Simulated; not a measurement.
Zr3Ag at 2 levels of theory: results, times and hardware

The system is a crystal of composition Zr3Ag. A relaxation of cell and atoms at the r²SCAN level (4 atoms, 10×10×10 k mesh) took 5.7 min, on 1 thread of an Arm Neoverse V1. Every run below took under ten minutes.

Starting cell: 4 atoms, space group P4/mmm, edges of 4.566, 4.566 and 3.986 Å, angles of 90°, 20.78 Å³ per atom. Relaxations of cell and atoms, computed with an electronic-structure code. Settings: no spin polarisation.

Method  Basis        k mesh    Relaxed volume (Å³/atom)  Gap (eV)  Wall time  Hardware
PBE     PAW, 420 eV  10×10×12  21.41                     none      2.6 min    1 thread, Intel Xeon Platinum 8488C (Sapphire Rapids)
r²SCAN  PAW, 500 eV  10×10×10  21.26                     none      5.7 min    1 thread, Arm Neoverse V1

No cost ratio is given, since the runs differ in hardware and settings.

The r²SCAN run was launched with:
    dft run input.yaml --threads 1 --pin off --max-ram 2560MiB --backend cpu --events-out ev --progress --plain --runs-dir out

Times are wall-clock times, each measured once on a shared host, where other jobs can slow it. The program was a development build of December 2026, and later builds may differ in speed. The results hold for the settings shown, and need not be converged.
